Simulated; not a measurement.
How long does r²SCAN take for KSiNH3F?

KSiNH3F (SMILES N[SiH](F)[K]) has 7 atoms, and is taken here as neutral and with spin multiplicity 1. A run at the r²SCAN-D4/def2-SVP level (85 basis functions) needed 3.6 s, on 2 threads of an Intel Xeon at 2.5 GHz (Skylake/Cascade Lake). Every run below took under ten seconds.

Neighbour distances include: K–Si 3.03 Å, Si–F 1.66 Å, Si–N 1.76 Å, Si–H 1.49 Å. Single points, computed with an electronic-structure code. Each run used 2 threads of an Intel Xeon at 2.5 GHz (Skylake/Cascade Lake).

Method     Basis                    Energy (hartree)  Wall time  Notes
r²SCAN-D4  def2-SVP (85 functions)  −1045.44814       3.6 s      no search from other starts
HF         STO-3G (35 functions)    −1032.21466       0.81 s

No cost ratio is given, since the runs differ in settings.

The r²SCAN-D4/def2-SVP run was launched with:
    dft run input.yaml --threads 2 --pin off --max-ram 4350MiB --events-out events.jsonl --progress --plain --runs-dir runs

Each time is the wall time of a single run on a host shared with other jobs, which makes it rough. The times of the program are those of a development build of December 2026. Unless noted, its times include a search for a lower state from other starts. The results hold for the settings shown, and need not be converged.
